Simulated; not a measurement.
# Timings for C2HS: PBE0 and CCSD(T)

C2HS (SMILES [CH+]=C=S) has 4 atoms, and is taken here with a charge of +1 and with spin multiplicity 3, which need not be its ground state. A run at the CCSD(T)/def2-TZVPP level (118 basis functions) took 33 s, on 1 thread of an Intel Xeon at 2.5 GHz (Skylake/Cascade Lake). Every run below took under a minute.

Neighbour distances: C–S 1.57 Å, C–C 1.26 Å, C–H 1.08 Å. Single points, run with an electronic-structure code. Settings: unrestricted. Each one ran with 1 thread of an Intel Xeon at 2.5 GHz (Skylake/Cascade Lake).

| Method | Basis | Energy (hartree) | Correlation energy (hartree) | Wall time | Notes |
| --- | --- | --- | --- | --- | --- |
| PBE0 | def2-TZVPD (129 functions) | −474.37503 | – | 14 s | also forces |
| CCSD(T) | def2-TZVPP (118 functions) | −473.96283 | −0.44707 | 33 s | 7 frozen orbitals |

No cost ratio is given, since the runs differ in settings. ⟨S²⟩ of the unrestricted determinant reaches 2.36, against 2.00 for a pure spin state.

The CCSD(T)/def2-TZVPP run was launched with `dft run input.yaml --threads 1 --pin off --max-ram 2610MiB --events-out events.jsonl --progress --plain --runs-dir runs`.

Each time is the wall time of a single run on a host shared with other jobs, which makes it rough. The times of the program are those of a development build of December 2026. Unless noted, its times include a search for a lower state from other starts. The results hold for the settings shown, and need not be converged.
